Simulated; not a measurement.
# How long does PBE0 take for C6H18N4W?

C6H18N4W has 29 atoms, and is taken here with a charge of −1 and with spin multiplicity 2. A run at the PBE0-D4/def2-TZVP level (458 basis functions) took 11 s, on one NVIDIA H100 GPU and 2 threads of an AMD EPYC 7R13 (Zen 3). Every run below took under a minute.

Neighbour distances: W–N 1.69 to 1.98 Å, C–N 1.45 Å, C–H 1.10 to 1.12 Å. Single points, run with an electronic-structure code. Settings: def2-TZVP (458 functions); unrestricted; no search from other starts; density fitting; core potential. Hardware for each run: one NVIDIA H100 GPU and 2 threads of an AMD EPYC 7R13 (Zen 3).
- PBE-D4 (started from an earlier run): 8.0 s; energy −525.27806 hartree
- PBE0-D4: 11 s; energy −525.24557 hartree
- ωB97X-V (started from an earlier run): 16 s; energy −525.60537 hartree

No ratio to PBE-D4 is drawn for PBE0-D4 or ωB97X-V, because of different settings or a start from an earlier run. The highest filled level lies above zero in at least one run, where the extra charge is then held only by the finite basis.

The PBE0-D4 run was launched with `dft run in.yaml --threads 2 --pin off --events-out ev --progress --plain --max-ram 20480MiB --backend cuda --devices 0, --max-vram 18GiB`.

Each time is the wall time of a single run on a shared host, where other jobs can slow it. Other jobs may have used the GPU too. The program was a development build of December 2026, and later builds may differ in speed. The results hold for the settings shown, and need not be converged.
